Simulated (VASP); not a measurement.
# What PBEsol and HSE06 cost for Sn3Si29

The system is a periodic cell of composition Sn3Si29. A run at the HSE06 level (64 atoms, 1×1×1 k mesh) took 8.2 min in VASP, on one NVIDIA H100 GPU and 1 MPI rank on an Intel Xeon Platinum 8481C (Sapphire Rapids). Every run below took under ten minutes.

Cell: 64 atoms, edges of 11.076 Å, angles of 90°, 21.23 Å³ per atom. Single points with forces and stress, computed with VASP 6.6.1. Settings: plane waves to 520 eV with PAW (Si, Sn_d); no spin polarisation.

| Method | k mesh | Gap (eV) | Pressure (GPa) | Largest force (eV/Å) | Wall time | Hardware | Notes |
| --- | --- | --- | --- | --- | --- | --- | --- |
| PBEsol | 1×1×1 shifted | 1.07 | 0.1 | 0.029 | 6.0 min | 1 MPI rank, Intel Xeon Platinum 8375C (Ice Lake) |  |
| HSE06 | 1×1×1 | 0.92 | 0.4 | 0.121 | 8.2 min | 1 × NVIDIA H100 + 1 MPI rank, Intel Xeon Platinum 8481C (Sapphire Rapids) | PRECFOCK = Fast; also fields on a grid |

No ratio is drawn from the two times, since the runs differ in hardware and settings. The time of HSE06 includes a first step with PBE, which took 70 s.

Each step of the HSE06 run was launched with `mpirun -np 1 vasp_gam > vasp.out`.

Each time is the wall time of a single run on a host shared with other jobs, which makes it rough. Other jobs may have used the GPU too. Gaps are read on the k mesh, which can miss the band edges. The results hold for the settings shown, and need not be converged.
